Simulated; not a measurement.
# Timings for PtAl: PBE and r²SCAN

The system is a crystal of composition PtAl. A relaxation of cell and atoms at the r²SCAN level (4 atoms, 12×12×8 k mesh) needed 18 s, on 1 thread of an AMD EPYC 9R45 (Zen 5).

Starting cell: 4 atoms, space group P6_3/mmc, edges of 3.760, 3.760 and 5.440 Å, angles of 90°, 90° and 120°, 16.65 Å³ per atom. Relaxation of cell and atoms, computed with an electronic-structure code. Settings: plane waves to 500 eV with PAW; a 12×12×8 k mesh; no spin polarisation. r²SCAN took 18 s on 1 thread of an AMD EPYC 9R45 (Zen 5). Result: relaxed volume 16.60 Å³/atom, no gap.

Starting cell: 4 atoms, space group P6_3/mmc, edges of 3.865, 3.865 and 5.761 Å, angles of 90°, 90° and 120°, 18.63 Å³ per atom. Relaxation of cell and atoms, computed with an electronic-structure code. Settings: plane waves to 420 eV with PAW; a 6×6×4 k mesh; no spin polarisation. PBE took 16 s on 1 thread of an Intel Xeon Platinum 8375C (Ice Lake). Result: relaxed volume 20.13 Å³/atom, no gap.

The r²SCAN run was launched with `dft run input.yaml --threads 1 --pin off --max-ram 2560MiB --backend cpu --events-out ev --progress --plain --runs-dir out`.

Each time is the wall time of a single run on a host shared with other jobs, which makes it rough. The program was a development build of December 2026, and later builds may differ in speed. Results belong to these settings; their convergence is not shown here.
